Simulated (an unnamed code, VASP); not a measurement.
# Timings for MgTeBr6: r²SCAN

The system is a crystal of composition MgTeBr6. A relaxation of cell and atoms at the r²SCAN+rVV10 level (8 atoms, 6×6×2 k mesh) took 3.0 h in VASP, with 1 MPI rank on an AMD EPYC (Zen 5).

Starting cell: 8 atoms, space group P4/mmm, edges of 4.090, 4.090 and 13.027 Å, angles of 90°, 27.24 Å³ per atom. Relaxation of cell and atoms, run with VASP 6.6.1. Settings: plane waves to 660 eV with PAW (Br, Mg, Te); a 6×6×2 k mesh; no spin polarisation. r²SCAN+rVV10 took 3.0 h with 1 MPI rank on an AMD EPYC (Zen 5). Result: relaxed volume 27.60 Å³/atom, no gap.

The time of r²SCAN+rVV10 includes a first relaxation with PBE, which took 37 min.

Starting cell: 8 atoms, space group P4/mmm, edges of 5.196, 5.196 and 10.247 Å, angles of 90°, 34.58 Å³ per atom. Relaxation of cell and atoms, run with the unnamed code. Settings: plane waves to 420 eV with PAW; a 4×4×2 k mesh; no spin polarisation; PBEsol. Result: relaxed volume 27.24 Å³/atom, no gap.

Each step of the r²SCAN+rVV10 run was launched with `mpirun -np 1 vasp_std > vasp.out`.

Times are wall-clock times, each measured once on a shared host, where other jobs can slow it. The results hold for the settings shown, and need not be converged.
